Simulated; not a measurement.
# How long does PBE0 take for B2P2H8?

B2P2H8 has 12 atoms, and is taken here as neutral and with spin multiplicity 3, which need not be its ground state. A run at the PBE0-D4/def2-TZVP level (184 basis functions) finished in 4.4 s, on 4 threads of an Intel Xeon at 2.7 GHz.

Neighbour distances: B–P 1.99 Å, P–H 1.43 Å, B–H 1.22 Å. Single points, computed with an electronic-structure code. Settings: def2-TZVP (184 functions); unrestricted; no search from other starts. Each run used 4 threads of an Intel Xeon at 2.7 GHz.
- PBE-D4 (started from an earlier run): 2.7 s; energy −736.66608 hartree
- r²SCAN-D4 (started from an earlier run): 4.3 s; energy −736.97886 hartree
- PBE0-D4: 4.4 s; energy −736.73387 hartree

No ratio to PBE-D4 is drawn for r²SCAN-D4 or PBE0-D4, because of different settings or a start from an earlier run.

The PBE0-D4 run was launched with `dft run in.yaml --threads 4 --pin off --events-out ev --progress --plain --max-ram 3916MiB`.

Times are wall-clock times, each measured once on a shared host, where other jobs can slow it. The program was a development build of December 2026, and later builds may differ in speed. Results belong to these settings; their convergence is not shown here.
